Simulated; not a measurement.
C2H9B7 at 9 levels of theory: results, times and hardware

C2H9B7 has 18 atoms, and is taken here as neutral and with spin multiplicity 1. A run at the CCSD(T)/def2-SVP level (171 basis functions) took 48 s, on 4 threads of an Intel Xeon Platinum 8375C (Ice Lake), building on an earlier run. Every run below took under a minute.

Neighbour distances: B–C 1.59 to 1.95 Å, B–B 1.70 to 2.00 Å, C–H 1.09 Å, B–H 1.20 Å. Single points, run with an electronic-structure code. Settings: no search from other starts. Hardware for each run: 4 threads of an Intel Xeon Platinum 8375C (Ice Lake).

Method     Basis                      Energy (hartree)  Correlation energy (hartree)  HOMO–LUMO gap (eV)  Dipole (D)  Wall time  Notes
BLYP-D4    def2-TZVP (333 functions)  −255.57564        –                             4.16                –           7.5 s      started from an earlier run
PBE-D4     def2-TZVP (333 functions)  −255.34291        –                             4.12                1.36        9.0 s      started from an earlier run; also forces
r²SCAN-D4  def2-TZVP (333 functions)  −255.56561        –                             4.47                –           13 s       started from an earlier run
HF         STO-3G (54 functions)      −250.67071        –                             13.57               –           0.60 s
BHLYP-D4   def2-TZVP (333 functions)  −255.57247        –                             7.96                –           13 s       started from an earlier run
HSE06-D4   def2-TZVP (333 functions)  −255.38551        –                             5.25                –           12 s       started from an earlier run
PBE0-D4    def2-TZVP (333 functions)  −255.40608        –                             6.02                –           11 s       started from an earlier run
MP2        def2-TZVP (333 functions)  −254.92973        −1.10683                      –                   –           13 s       9 frozen orbitals; started from an earlier run
CCSD(T)    def2-SVP (171 functions)   −254.61520        −1.04689                      –                   –           48 s       9 frozen orbitals; started from an earlier run

No ratio to PBE-D4/def2-TZVP is drawn for the higher levels, since the runs differ in settings.

The CCSD(T)/def2-SVP run was launched with:
    dft run in.yaml --threads 4 --pin off --events-out ev --progress --plain --max-ram 4787MiB

Times are wall-clock times, each measured once on a host shared with other jobs, which makes it rough. The times of the program are those of a development build of December 2026. Results belong to these settings; their convergence is not shown here.
